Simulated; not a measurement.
# Timings for CHOS: PBE, CCSD(T) and more

CHOS has 4 atoms, and is taken here with a charge of +1 and with spin multiplicity 1. A run at the CCSD(T)/def2-TZVPP level (118 basis functions) needed 4.1 s, on 2 threads of an Arm Neoverse V2. Every run below took under ten seconds.

Neighbour distances: S–O 1.59 Å, C–S 1.65 Å, O–H 0.98 Å. Single points, computed with an electronic-structure code. Settings: def2-TZVPP (118 functions). Hardware for each run: 2 threads of an Arm Neoverse V2.

| Method | Energy (hartree) | Correlation energy (hartree) | HOMO–LUMO gap (eV) | Wall time | Notes |
| --- | --- | --- | --- | --- | --- |
| PBE-D4 | −511.37089 | – | – | 1.7 s |  |
| r²SCAN-D4 | −511.56952 | – | – | 1.6 s |  |
| B3LYP-D4 | −511.67790 | – | – | 0.95 s |  |
| PBE0-D4 | −511.38968 | – | 3.74 | 0.85 s |  |
| ωB97M-V | −511.60928 | – | – | 3.1 s |  |
| CCSD(T) | −510.98234 | −0.57409 | – | 4.1 s | 7 frozen orbitals |

At the same numerical settings on the same kind of machine, r²SCAN-D4 took about as long as PBE-D4, ωB97M-V about 1.8 times as long and CCSD(T) about 2.5 times as long. No ratio to PBE-D4 is drawn for B3LYP-D4 or PBE0-D4, because of a very short run.

The CCSD(T) run was launched with `dft run in.yaml --threads 2 --pin off --events-out ev --progress --plain --max-ram 4352MiB`.

Times are wall-clock times, each measured once on a shared host, where other jobs can slow it. The times of the program are those of a development build of December 2026. Unless noted, its times include a search for a lower state from other starts. The results hold for the settings shown, and need not be converged.
